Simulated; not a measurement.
# BSiSbNH8: results and run times by method

BSiSbNH8 has 12 atoms, and is taken here with a charge of +1 and with spin multiplicity 1. A run at the r²SCAN-D4/def2-SVP level (112 basis functions) needed 2.4 s, on 2 threads of an Intel Xeon Platinum 8375C (Ice Lake). Every run below took under ten seconds.

Neighbour distances include: Sb–N 2.31 Å, B–Sb 2.21 Å, Si–N 1.85 Å, Si–H 1.46 Å. Single points, run with an electronic-structure code. Hardware for each run: 2 threads of an Intel Xeon Platinum 8375C (Ice Lake).

| Method | Basis | Energy (hartree) | HOMO–LUMO gap (eV) | Wall time | Notes |
| --- | --- | --- | --- | --- | --- |
| r²SCAN-D4 | def2-SVP (112 functions) | −613.70420 | 1.00 | 2.4 s | no search from other starts; core potential |
| HF | STO-3G (54 functions) | −6619.54321 | – | 0.91 s |  |

No cost ratio is given, since the runs differ in settings.

The r²SCAN-D4/def2-SVP run was launched with `dft run input.yaml --threads 2 --pin off --max-ram 4350MiB --events-out events.jsonl --progress --plain --runs-dir runs`.

Times are wall-clock times, each measured once on a host shared with other jobs, which makes it rough. The times of the program are those of a development build of December 2026. Unless noted, its times include a search for a lower state from other starts. Results belong to these settings; their convergence is not shown here.
